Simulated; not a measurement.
# What PBE and r²SCAN cost for W2FeB2

The system is a crystal of composition W2FeB2. A run at the r²SCAN level (10 atoms, 5×5×8 k mesh) took 8.3 s, on 4 threads of an Intel Xeon Platinum 8375C (Ice Lake). Every run below took under a minute.

Cell: 10 atoms, space group P4/mbm, edges of 5.690, 5.690 and 3.162 Å, angles of 90°, 10.24 Å³ per atom. Single points with forces and stress, run with an electronic-structure code.
- PBE (plane waves to 420 eV with PAW; 4×4×6 mesh; spin-polarised; also populations): 31 s on 1 thread of an Arm Neoverse V2; no gap, pressure 10.7 GPa, largest force 1.194 eV/Å, net moment 3.27 μB
- r²SCAN (plane waves to 500 eV with PAW (an earlier set); 5×5×8 mesh; no spin polarisation; also fields on a grid): 8.3 s on 4 threads of an Intel Xeon Platinum 8375C (Ice Lake); no gap, pressure 2.5 GPa, largest force 1.382 eV/Å

No cost ratio is given, since the runs differ in hardware and settings. The forces show that the atoms are well away from equilibrium.

The r²SCAN run was launched with `dft run input.yaml --threads 4 --pin off --max-ram 10240MiB --backend cpu --events-out ev --progress --plain --runs-dir out`.

Each time is the wall time of a single run on a host shared with other jobs, which makes it rough. The times of the program are those of a development build of December 2026. Results belong to these settings; their convergence is not shown here.
